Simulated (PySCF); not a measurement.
# C8H6N2: results and run times by method

C8H6N2 (SMILES N#CC=Cc1ccccn1) has 16 atoms, and is taken here as neutral and with spin multiplicity 1. An NMR calculation at the PBE0/pcSseg-1 level (200 basis functions) needed 35 s in PySCF, on 1 thread of an Arm Neoverse V1. Every run below took under a minute.

Neighbour distances: C–N 1.15 to 1.33 Å, C–C 1.34 to 1.45 Å, C–H 1.08 Å. NMR calculations with field gradients, run with PySCF 2.14.0 (with in-house routines). Settings: pcSseg-1 (200 functions); density fitting. Hardware for each run: 1 thread of an Arm Neoverse V1.

| Method | Mean C shielding (ppm) | Mean H shielding (ppm) | HOMO–LUMO gap (eV) | Wall time | Notes |
| --- | --- | --- | --- | --- | --- |
| OLYP | 51.8 | 24.16 | 3.26 | 53 s | also fields on a grid |
| PBE0 | 48.5 | 23.95 | 4.96 | 35 s | also a triplet excitation |

No cost ratio is given, since the runs differ in settings.

Each time is the wall time of a single run on a shared host, where other jobs can slow it. The results hold for the settings shown, and need not be converged.
